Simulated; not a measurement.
# C4H2BrClO: results and run times by method

C4H2BrClO (SMILES Clc1cocc1Br) has 9 atoms, and is taken here as neutral and with spin multiplicity 1. A run at the CCSD(T)/def2-SVP level (130 basis functions) took 96 s, on 2 threads of an AMD EPYC (Zen 3). Every run below took under five minutes.

Neighbour distances include: C–Br 1.87 Å, C–Cl 1.72 Å, C–O 1.35 to 1.36 Å, C–C 1.37 to 1.44 Å. Single points, run with an electronic-structure code. Hardware for each run: 2 threads of an AMD EPYC (Zen 3).

| Method | Basis | Energy (hartree) | Correlation energy (hartree) | Wall time | Notes |
| --- | --- | --- | --- | --- | --- |
| MP2 | def2-TZVPP (273 functions) | −3260.78357 | −1.32160 | 53 s | 19 frozen orbitals |
| CCSD(T) | def2-SVP (130 functions) | −3259.85620 | −1.13020 | 96 s | 19 frozen orbitals |

No ratio is drawn from the two times, since the runs differ in settings.

Another geometry was used too. Neighbour distances include: C–Br 1.87 Å, C–Cl 1.70 Å, C–O 1.34 Å, C–C 1.36 to 1.42 Å. Single point, run with an electronic-structure code. Settings: def2-SVP (130 functions); no search from other starts. r²SCAN-D4 took 7.5 s on 2 threads of an AMD EPYC (Zen 3). Result: energy −3262.38540 hartree, HOMO–LUMO gap 5.04 eV.

The CCSD(T)/def2-SVP run was launched with `dft run input.yaml --threads 2 --pin off --max-ram 5220MiB --events-out events.jsonl --progress --plain --runs-dir runs`.

Times are wall-clock times, each measured once on a host shared with other jobs, which makes it rough. The program was a development build of December 2026, and later builds may differ in speed. Unless noted, its times include a search for a lower state from other starts. The results hold for the settings shown, and need not be converged.
